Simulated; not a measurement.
# What PBE and r²SCAN cost for K3Zn

The system is a crystal of composition K3Zn. A relaxation of cell and atoms at the r²SCAN level (8 atoms, 6×6×6 k mesh) took 4.1 min, on 1 thread of an Arm Neoverse V1.

Starting cell: 8 atoms, space group Pm-3n, edges of 7.390 Å, angles of 90°, 50.45 Å³ per atom. Relaxations of cell and atoms, run with an electronic-structure code. Settings: a 6×6×6 k mesh; no spin polarisation.
- PBE (plane waves to 420 eV with PAW): 1.9 min on 1 thread of an Intel Xeon Platinum 8488C (Sapphire Rapids); relaxed volume 51.72 Å³/atom, no gap
- r²SCAN (plane waves to 500 eV with PAW): 4.1 min on 1 thread of an Arm Neoverse V1; relaxed volume 48.90 Å³/atom, no gap

No ratio is drawn from the two times, since the runs differ in hardware and settings.

The r²SCAN run was launched with `dft run input.yaml --threads 1 --pin off --max-ram 3072MiB --backend cpu --events-out ev --progress --plain --runs-dir out`.

Each time is the wall time of a single run on a host shared with other jobs, which makes it rough. The times of the program are those of a development build of December 2026. The results hold for the settings shown, and need not be converged.
